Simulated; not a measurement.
# Timings for RuCN3: PBE and r²SCAN

The system is a crystal of composition RuCN3. A run at the r²SCAN level (10 atoms, 12×12×12 k mesh) finished in 91 s, on 1 thread of an AMD EPYC 7R43 (Zen 3). Every run below took under five minutes.

Starting cell: 10 atoms, space group R-3c, edges of 5.344 Å, angles of 51.9°, 8.74 Å³ per atom. Relaxation of cell and atoms, computed with an electronic-structure code. Settings: plane waves to 420 eV with PAW; a 12×12×12 k mesh; no spin polarisation. PBE took 4.3 min on 1 thread of an AMD EPYC 7R43 (Zen 3). Result: relaxed volume 8.76 Å³/atom, no gap.

Another cell: 10 atoms, space group R-3c, edges of 5.368 Å, angles of 51.6°, 8.76 Å³ per atom. Single point with forces and stress, run with an electronic-structure code. Settings: plane waves to 500 eV with PAW; a 12×12×12 k mesh; no spin polarisation. r²SCAN took 91 s on 1 thread of an AMD EPYC 7R43 (Zen 3). Result: no gap, pressure −5.1 GPa, largest force 0.173 eV/Å.

The r²SCAN run was launched with `dft run input.yaml --threads 1 --pin off --max-ram 2560MiB --backend cpu --events-out ev --progress --plain --runs-dir out`.

Each time is the wall time of a single run on a host shared with other jobs, which makes it rough. The program was a development build of December 2026, and later builds may differ in speed. Results belong to these settings; their convergence is not shown here.
